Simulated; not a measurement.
# The cost of calculations on C3H10GaNO

C3H10GaNO (SMILES CO[CH2][GaH][CH2]N) has 16 atoms, and is taken here as neutral and with spin multiplicity 1. A run at the r²SCAN-D4/def2-SVP level (152 basis functions) needed 6.3 s, on 2 threads of an Intel Xeon at 2.5 GHz (Skylake/Cascade Lake). Every run below took under ten seconds.

Neighbour distances include: Ga–C 2.10 Å, C–O 1.39 to 1.43 Å, C–N 1.46 Å, Ga–H 1.64 Å. Single points, run with an electronic-structure code. Hardware for each run: 2 threads of an Intel Xeon at 2.5 GHz (Skylake/Cascade Lake).

| Method | Basis | Energy (hartree) | HOMO–LUMO gap (eV) | Wall time | Notes |
| --- | --- | --- | --- | --- | --- |
| r²SCAN-D4 | def2-SVP (152 functions) | −2174.51634 | 2.70 | 6.3 s | no search from other starts |
| HF | STO-3G (53 functions) | −2146.42221 | – | 5.1 s |  |

No cost ratio is given, since the runs differ in settings.

The r²SCAN-D4/def2-SVP run was launched with `dft run input.yaml --threads 2 --pin off --max-ram 5220MiB --events-out events.jsonl --progress --plain --runs-dir runs`.

Each time is the wall time of a single run on a shared host, where other jobs can slow it. The program was a development build of December 2026, and later builds may differ in speed. Unless noted, its times include a search for a lower state from other starts. Results belong to these settings; their convergence is not shown here.
